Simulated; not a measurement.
# What HF and r²SCAN cost for CHFNaSe

CHFNaSe (SMILES [CH]=[Se+][Na-][F]) has 5 atoms, and is taken here as neutral and with spin multiplicity 2. A run at the r²SCAN-D4/def2-SVP level (80 basis functions) finished in 6.6 s, on 1 thread of an Arm Neoverse V2. Every run below took under ten seconds.

Neighbour distances: Na–Se 2.86 Å, C–Se 1.69 Å, Na–F 1.77 Å, C–H 1.08 Å. Single points, run with an electronic-structure code. Settings: unrestricted. Each one ran with 1 thread of an Arm Neoverse V2.

| Method | Basis | Energy (hartree) | Wall time | Notes |
| --- | --- | --- | --- | --- |
| r²SCAN-D4 | def2-SVP (80 functions) | −2701.77118 | 6.6 s | no search from other starts |
| HF | STO-3G (38 functions) | −2669.31293 | 1.8 s |  |

No ratio is drawn from the two times, since the runs differ in settings. ⟨S²⟩ of the unrestricted determinant reaches 1.61, against 0.75 for a pure spin state.

The r²SCAN-D4/def2-SVP run was launched with `dft run input.yaml --threads 1 --pin off --max-ram 2610MiB --events-out events.jsonl --progress --plain --runs-dir runs`.

Times are wall-clock times, each measured once on a shared host, where other jobs can slow it. The times of the program are those of a development build of December 2026. Unless noted, its times include a search for a lower state from other starts. Results belong to these settings; their convergence is not shown here.
